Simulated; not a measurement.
The cost of calculations on CH4Al2Si

CH4Al2Si has 8 atoms, and is taken here as neutral and with spin multiplicity 1. A run at the CCSD(T)/def2-TZVPP level (213 basis functions) needed 42 s, on 2 threads of an AMD EPYC 7R13 (Zen 3).

Neighbour distances include: Al–Si 2.36 to 2.51 Å, Al–Al 2.51 Å, Al–C 1.94 to 2.02 Å, Si–H 1.66 Å. Single points, computed with an electronic-structure code. Settings: def2-TZVPP (213 functions). Each one ran with 2 threads of an AMD EPYC 7R13 (Zen 3).

Method     Energy (hartree)  Correlation energy (hartree)  HOMO–LUMO gap (eV)  Wall time  Notes
PBE-D4     −814.38036        –                             –                   2.8 s
r²SCAN-D4  −814.74006        –                             –                   5.5 s
B3LYP-D4   −814.91575        –                             –                   3.6 s
PBE0-D4    −814.45118        –                             3.36                4.1 s
ωB97M-V    −814.76134        –                             –                   12 s
CCSD(T)    −813.42586        −0.51325                      –                   42 s       16 frozen orbitals

At the same numerical settings on the same kind of machine, r²SCAN-D4 took about 2.0 times as long as PBE-D4, ωB97M-V about 4.4 times and CCSD(T) about 15 times.

The CCSD(T) run was launched with:
    dft run in.yaml --threads 2 --pin off --events-out ev --progress --plain --max-ram 4352MiB

Each time is the wall time of a single run on a shared host, where other jobs can slow it. The program was a development build of December 2026, and later builds may differ in speed. Unless noted, its times include a search for a lower state from other starts. The results hold for the settings shown, and need not be converged.
